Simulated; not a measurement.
# VPbBiO5: results and run times by method

The system is a crystal of composition VPbBiO5. A run at the r²SCAN level (16 atoms, 4×4×3 k mesh) finished in 98 s, on 1 thread of an Arm Neoverse V1. Every run below took under five minutes.

Cell: 16 atoms, space group C2/m, edges of 7.283, 7.283 and 7.284 Å, angles of 109.7°, 109.7° and 45.7°, 16.08 Å³ per atom. Single points with forces, stress, populations and field gradients, run with an electronic-structure code. Settings: a 4×4×3 k mesh; no spin polarisation. Each run used 1 thread of an Arm Neoverse V1.

| Method | Basis | Gap (eV) | Pressure (GPa) | Largest force (eV/Å) | Wall time |
| --- | --- | --- | --- | --- | --- |
| PBE | PAW, 420 eV | 2.44 | −2.1 | 0.773 | 44 s |
| r²SCAN | PAW, 500 eV | 2.75 | −6.1 | 1.044 | 98 s |

No cost ratio is given, since the runs differ in settings. The forces show that the atoms are well away from equilibrium.

The r²SCAN run was launched with `dft run input.yaml --threads 1 --pin off --max-ram 2560MiB --backend cpu --events-out ev --progress --plain --runs-dir out`.

Times are wall-clock times, each measured once on a host shared with other jobs, which makes it rough. The times of the program are those of a development build of December 2026. Gaps are read on the k mesh, which can miss the band edges. Results belong to these settings; their convergence is not shown here.
